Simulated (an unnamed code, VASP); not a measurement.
Timings for Mg11Cd5O16: PBEsol and HSE06

The system is a periodic cell of composition Mg11Cd5O16. A run at the HSE06 level (64 atoms, 1×1×1 k mesh) finished in 7.0 min in VASP, on one NVIDIA H100 GPU and 4 MPI ranks on an AMD EPYC 7R13 (Zen 3).

Cell: 64 atoms, space group P1, edges of 8.799 Å, angles of 90°, 10.65 Å³ per atom. Single point with forces and stress, computed with VASP 6.6.1. Settings: plane waves to 520 eV with PAW (Cd, Mg, O); a 1×1×1 k mesh; no spin polarisation. HSE06 (PRECFOCK = Fast) took 7.0 min on one NVIDIA H100 GPU and 4 MPI ranks on an AMD EPYC 7R13 (Zen 3). Result: gap 3.06 eV, pressure −0.2 GPa, largest force 0.187 eV/Å.

The time of HSE06 includes a first step with PBE, which took 1.7 min.

Starting cell: 64 atoms, space group P1, edges of 8.724 Å, angles of 90°, 10.37 Å³ per atom. Relaxation of the atoms and part of the cell, computed with the unnamed code. Further output: populations. Settings: plane waves to 420 eV with PAW; a 1×1×1 shifted k mesh; no spin polarisation; PBEsol. Result: relaxed volume 10.65 Å³/atom, gap 3.91 eV.

Each step of the HSE06 run was launched with:
    mpirun -np 4 vasp_gam > vasp.out

Times are wall-clock times, each measured once on a shared host, where other jobs can slow it. Other jobs may have used the GPU too. The unnamed code was a development build of December 2026. Gaps are read on the k mesh, which can miss the band edges. The 1×1×1 mesh is coarse, and a denser one would cost more. Results belong to these settings; their convergence is not shown here.
